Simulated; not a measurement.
# Timings for VRu2Si: PBE and r²SCAN

The system is a crystal of composition VRu2Si. A relaxation of cell and atoms at the r²SCAN level (4 atoms, 14×14×14 k mesh) needed 3.8 min, on 1 thread of an Arm Neoverse V1. Every run below took under five minutes.

Starting cell: 4 atoms, space group Fm-3m, edges of 4.198 Å, angles of 60°, 13.08 Å³ per atom. Relaxations of cell and atoms, run with an electronic-structure code. Further output: populations. Settings: a 14×14×14 k mesh; spin-polarised.
- PBE (plane waves to 420 eV with PAW): 57 s on 1 thread of an Intel Xeon Platinum 8259CL (Cascade Lake); relaxed volume 13.07 Å³/atom, no gap, net moment 0.94 μB
- r²SCAN (plane waves to 500 eV with PAW): 3.8 min on 1 thread of an Arm Neoverse V1; relaxed volume 12.83 Å³/atom, no gap, net moment 1.00 μB

No cost ratio is given, since the runs differ in hardware and settings.

The r²SCAN run was launched with `dft run input.yaml --threads 1 --pin off --max-ram 2560MiB --backend cpu --events-out ev --progress --plain --runs-dir out`.

Each time is the wall time of a single run on a host shared with other jobs, which makes it rough. The program was a development build of December 2026, and later builds may differ in speed. With spin, its times can include a search for a lower state. Some runs may not have reached the lowest state. The results hold for the settings shown, and need not be converged.
